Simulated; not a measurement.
# LiCo at 2 levels of theory: results, times and hardware

The system is a crystal of composition LiCo. A run at the r²SCAN level (2 atoms, 20×20×10 k mesh) needed 2.0 min, on 1 thread of an Arm Neoverse V1. Every run below took under five minutes.

Starting cell: 2 atoms, space group Cmmm, edges of 2.397, 2.397 and 3.830 Å, angles of 90°, 90° and 109.9°, 10.34 Å³ per atom. Relaxation of cell and atoms, computed with an electronic-structure code. Further output: populations. Settings: plane waves to 420 eV with PAW; an 8×8×5 k mesh; spin-polarised. PBE took 36 s on 1 thread of an Arm Neoverse V1. Result: relaxed volume 11.78 Å³/atom, no gap, net moment 1.46 μB.

Another cell: 2 atoms, space group Cmmm, edges of 2.441, 2.441 and 4.404 Å, angles of 90°, 90° and 117.7°, 11.62 Å³ per atom. Single point with forces, stress and populations, run with an electronic-structure code. Settings: plane waves to 500 eV with PAW; a 20×20×10 k mesh; spin-polarised. r²SCAN took 2.0 min on 1 thread of an Arm Neoverse V1. Result: no gap, pressure 0.6 GPa, net moment 1.63 μB.

The r²SCAN run was launched with `dft run input.yaml --threads 1 --pin off --max-ram 2560MiB --backend cpu --events-out ev --progress --plain --runs-dir out`.

Each time is the wall time of a single run on a host shared with other jobs, which makes it rough. The program was a development build of December 2026, and later builds may differ in speed. With spin, its times can include a search for a lower state. Some runs may not have reached the lowest state. The results hold for the settings shown, and need not be converged.
